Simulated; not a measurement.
# Timings for AlBNH3Cl: r²SCAN, CCSD(T) and more

AlBNH3Cl (SMILES [AlH][NH]BCl) has 7 atoms, and is taken here as neutral and with spin multiplicity 2. A run at the CCSD(T)/def2-SVP level (79 basis functions) needed 9.9 s, on 1 thread of an Arm Neoverse V1. Every run below took under a minute.

Neighbour distances include: B–Cl 1.78 Å, Al–N 1.83 Å, B–N 1.40 Å, Al–H 1.61 Å. Single points, computed with an electronic-structure code. Settings: unrestricted. Each run used 1 thread of an Arm Neoverse V1.

| Method | Basis | Energy (hartree) | Correlation energy (hartree) | Wall time | Notes |
| --- | --- | --- | --- | --- | --- |
| MP2 | def2-TZVPP (188 functions) | −782.98899 | −0.55289 | 9.9 s | 12 frozen orbitals |
| CCSD(T) | def2-SVP (79 functions) | −782.58104 | −0.47884 | 9.9 s | 12 frozen orbitals |

No cost ratio is given, since the runs differ in settings.

Another geometry was used too. Neighbour distances include: B–Cl 1.72 Å, Al–N 1.83 Å, B–N 1.41 Å, Al–H 1.58 Å. Single point, computed with an electronic-structure code. Settings: def2-SVP (79 functions); unrestricted; no search from other starts. r²SCAN-D4 took 4.8 s on 1 thread of an Arm Neoverse V1. Result: energy −783.70587 hartree.

The CCSD(T)/def2-SVP run was launched with `dft run input.yaml --threads 1 --pin off --max-ram 2610MiB --events-out events.jsonl --progress --plain --runs-dir runs`.

Times are wall-clock times, each measured once on a host shared with other jobs, which makes it rough. The times of the program are those of a development build of December 2026. Unless noted, its times include a search for a lower state from other starts. The results hold for the settings shown, and need not be converged.
